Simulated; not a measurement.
# How long does r²SCAN take for CH8AlSi2?

CH8AlSi2 has 12 atoms, and is taken here with a charge of +1 and with spin multiplicity 1. A run at the r²SCAN-D4/def2-SVP level (108 basis functions) needed 2.3 s, on 2 threads of an Intel Xeon Platinum 8259CL (Cascade Lake). Every run below took under ten seconds.

Neighbour distances include: Al–Si 2.53 to 2.60 Å, Si–C 1.91 to 1.96 Å, Si–H 1.48 Å, Al–H 1.54 to 1.67 Å. No bond of normal length joins CH6AlSi2, H and H, which come within 0.84 Å. Single points, computed with an electronic-structure code. Each one ran with 2 threads of an Intel Xeon Platinum 8259CL (Cascade Lake).

| Method | Basis | Energy (hartree) | HOMO–LUMO gap (eV) | Wall time | Notes |
| --- | --- | --- | --- | --- | --- |
| r²SCAN-D4 | def2-SVP (108 functions) | −863.50375 | 1.83 | 2.3 s | no search from other starts |
| HF | STO-3G (40 functions) | −851.94391 | – | 0.32 s |  |

No cost ratio is given, since the runs differ in settings.

The r²SCAN-D4/def2-SVP run was launched with `dft run input.yaml --threads 2 --pin off --max-ram 4350MiB --events-out events.jsonl --progress --plain --runs-dir runs`.

Times are wall-clock times, each measured once on a shared host, where other jobs can slow it. The times of the program are those of a development build of December 2026. Unless noted, its times include a search for a lower state from other starts. The results hold for the settings shown, and need not be converged.
